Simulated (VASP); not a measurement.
# NaMnF4 at 2 levels of theory: results, times and hardware

The system is a crystal of composition NaMnF4. A run at the r²SCAN+U level (12 atoms, 4×5×4 k mesh) took 14 min in VASP, with 4 MPI ranks on an Intel Xeon Platinum 8259CL (Cascade Lake).

Cell: 12 atoms, space group P2_1/c, edges of 5.736, 4.892 and 5.748 Å, angles of 90°, 108.1° and 90°, 12.78 Å³ per atom. Single points with forces, stress and fields on a grid, run with VASP 6.6.1.
- PBE-D3(BJ)+U (plane waves to 600 eV with PAW (F, Mn_pv, Na_pv); 4×4×4 mesh; U = 3.9 eV on Mn; spin-polarised; also populations): 1.8 min with 4 MPI ranks on an Intel Xeon Platinum 8559C (Emerald Rapids); gap 2.35 eV, pressure 5.3 GPa, largest force 1.017 eV/Å, net moment 8.00 μB
- r²SCAN+U (plane waves to 660 eV with PAW (F, Mn_pv, Na_pv); 4×5×4 mesh; U = 2.7 eV on Mn; no spin polarisation): 14 min with 4 MPI ranks on an Intel Xeon Platinum 8259CL (Cascade Lake); gap 1.90 eV, pressure −2.1 GPa, largest force 0.997 eV/Å

No cost ratio is given, since the runs differ in hardware and settings. The forces show that the atoms are well away from equilibrium. The time of r²SCAN+U includes a first step with PBE, which took 3.3 min.

Each step of the r²SCAN+U run was launched with `mpirun -np 4 vasp_std > vasp.out`.

Times are wall-clock times, each measured once on a shared host, where other jobs can slow it. Gaps are read on the k mesh, which can miss the band edges. Results belong to these settings; their convergence is not shown here.
